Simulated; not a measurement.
# VH3O4: results and run times by method

VH3O4 has 8 atoms, and is taken here with a charge of −1 and with spin multiplicity 2. A run at the PBE0-D4/def2-TZVPD level (235 basis functions) needed 36 s, on 4 threads of an Arm Neoverse N1, building on an earlier run. Every run below took under five minutes.

Neighbour distances: V–O 1.55 to 1.75 Å, O–H 0.96 Å. Single points, run with an electronic-structure code. Settings: def2-TZVPD (235 functions); unrestricted; no search from other starts; started from an earlier run. Hardware for each run: 4 threads of an Arm Neoverse N1.

| Method | Energy (hartree) | Wall time |
| --- | --- | --- |
| PBE-D4 | −1246.53300 | 35 s |
| r²SCAN-D4 | −1246.87872 | 74 s |
| PBE0-D4 | −1246.49997 | 36 s |

No ratio to PBE-D4 is drawn for r²SCAN-D4 or PBE0-D4, because of a start from an earlier run. The highest filled level lies above zero in at least one run, where the extra charge is then held only by the finite basis.

The PBE0-D4 run was launched with `dft run in.yaml --threads 4 --pin off --events-out ev --progress --plain --max-ram 3916MiB`.

Each time is the wall time of a single run on a host shared with other jobs, which makes it rough. The times of the program are those of a development build of December 2026. The results hold for the settings shown, and need not be converged.
